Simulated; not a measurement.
# CH4BNS at 6 levels of theory: results, times and hardware

CH4BNS has 8 atoms, and is taken here as neutral and with spin multiplicity 1. A run at the CCSD(T)/def2-TZVPP level (191 basis functions) needed 67 s, on 2 threads of an Intel Xeon Platinum 8259CL (Cascade Lake).

Neighbour distances include: N–S 1.56 Å, C–S 1.57 Å, B–N 1.41 Å, S–H 1.34 Å. Single points, computed with an electronic-structure code. Settings: def2-TZVPP (191 functions). Each one ran with 2 threads of an Intel Xeon Platinum 8259CL (Cascade Lake).
- PBE-D4: 3.4 s; energy −517.88670 hartree
- r²SCAN-D4: 4.2 s; energy −518.11135 hartree
- B3LYP-D4: 4.1 s; energy −518.23929 hartree
- PBE0-D4: 5.5 s; energy −517.91805 hartree, HOMO–LUMO gap 5.03 eV
- ωB97M-V: 15 s; energy −518.12133 hartree
- CCSD(T) (8 frozen orbitals): 67 s; energy −517.46319 hartree, correlation energy −0.72594 hartree

On like hardware and at like settings, r²SCAN-D4 took about 1.2 times as long as PBE-D4, ωB97M-V about 4.3 times and CCSD(T) about 20 times.

The CCSD(T) run was launched with `dft run in.yaml --threads 2 --pin off --events-out ev --progress --plain --max-ram 4352MiB`.

Times are wall-clock times, each measured once on a shared host, where other jobs can slow it. The program was a development build of December 2026, and later builds may differ in speed. Unless noted, its times include a search for a lower state from other starts. Results belong to these settings; their convergence is not shown here.
